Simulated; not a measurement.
# Timings for C2CuF2N2: PBE, CCSD(T) and more

C2CuF2N2 has 7 atoms, and is taken here with a charge of −2 and with spin multiplicity 2. A run at the CCSD(T)/def2-SVPD level (160 basis functions) finished in 8.6 min, on 4 threads of an Arm Neoverse N1, building on an earlier run. Every run below took under ten minutes.

Neighbour distances: Cu–F 1.94 Å, Cu–C 2.04 Å, C–N 1.17 Å. Single points, computed with an electronic-structure code. Settings: unrestricted; no search from other starts; started from an earlier run. Each run used 4 threads of an Arm Neoverse N1.

| Method | Basis | Energy (hartree) | Correlation energy (hartree) | Wall time | Notes |
| --- | --- | --- | --- | --- | --- |
| PBE-D4 | def2-TZVPD (276 functions) | −2025.49581 | – | 10 s |  |
| r²SCAN-D4 | def2-TZVPD (276 functions) | −2025.94407 | – | 24 s | also forces |
| B3LYP-D4 | def2-TZVPD (276 functions) | −2026.20055 | – | 24 s |  |
| PBE0-D4 | def2-TZVPD (276 functions) | −2025.47396 | – | 24 s |  |
| r²SCANh-D4 | def2-TZVPD (276 functions) | −2025.89427 | – | 33 s |  |
| B2PLYP | def2-TZVPD (276 functions) | −2025.59118 | – | 35 s | 15 frozen orbitals |
| MP2 | def2-TZVPD (276 functions) | −2024.23882 | −1.56780 | 28 s | 15 frozen orbitals |
| RPA@PBE | def2-TZVPD (276 functions) | −2024.86092 | −2.38841 | 26 s | 15 frozen orbitals |
| CCSD(T) | def2-SVPD (160 functions) | −2023.30405 | −1.30666 | 8.6 min | 15 frozen orbitals |

No ratio to PBE-D4/def2-TZVPD is drawn for the higher levels, because of different settings or a start from an earlier run. The highest filled level lies above zero in at least one run, where the extra charge is then held only by the finite basis.

The CCSD(T)/def2-SVPD run was launched with `dft run in.yaml --threads 4 --pin off --events-out ev --progress --plain --max-ram 8704MiB`.

Times are wall-clock times, each measured once on a host shared with other jobs, which makes it rough. The program was a development build of December 2026, and later builds may differ in speed. Results belong to these settings; their convergence is not shown here.
